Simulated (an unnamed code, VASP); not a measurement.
LiMo16S32: results and run times by method

The system is a slab of composition LiMo16S32. A run at the HSE06 level (49 atoms, 1×1×1 k mesh) finished in 38 s in the unnamed code, on one NVIDIA GB200 GPU and 8 threads of an Arm Neoverse V2.

Cell: 49 atoms, edges of 12.562, 12.562 and 18.000 Å, angles of 90°, 90° and 120°. Single point with forces, populations and analysis of states, run with the unnamed code. Settings: plane waves to 420 eV with PAW; a 1×1×1 k mesh; spin-polarised. HSE06 took 38 s on one NVIDIA GB200 GPU and 8 threads of an Arm Neoverse V2. Result: largest force 0.576 eV/Å.

At one k point in this cell, the results of HSE06 may be off. The forces show that the atoms are well away from equilibrium.

The cell is the same as above. Single point with forces, stress and populations, run with VASP 6.6.1. Settings: plane waves to 650 eV with PAW (Li_sv, Mo_sv, S); a 1×1×1 k mesh; spin-polarised. PBEsol result: largest force 0.155 eV/Å.

The HSE06 run was launched with:
    dft run in.yaml --threads 8 --pin off --max-ram 118750MiB --runs-dir r --events-out ev --progress --plain --backend cuda --devices 0, --max-vram 170GiB

Times are wall-clock times, each measured once on a shared host, where other jobs can slow it. Other jobs may have used the GPU too. The unnamed code was a development build of December 2026, and later builds may differ in speed. With spin, its times can include a search for a lower state. Results belong to these settings; their convergence is not shown here.
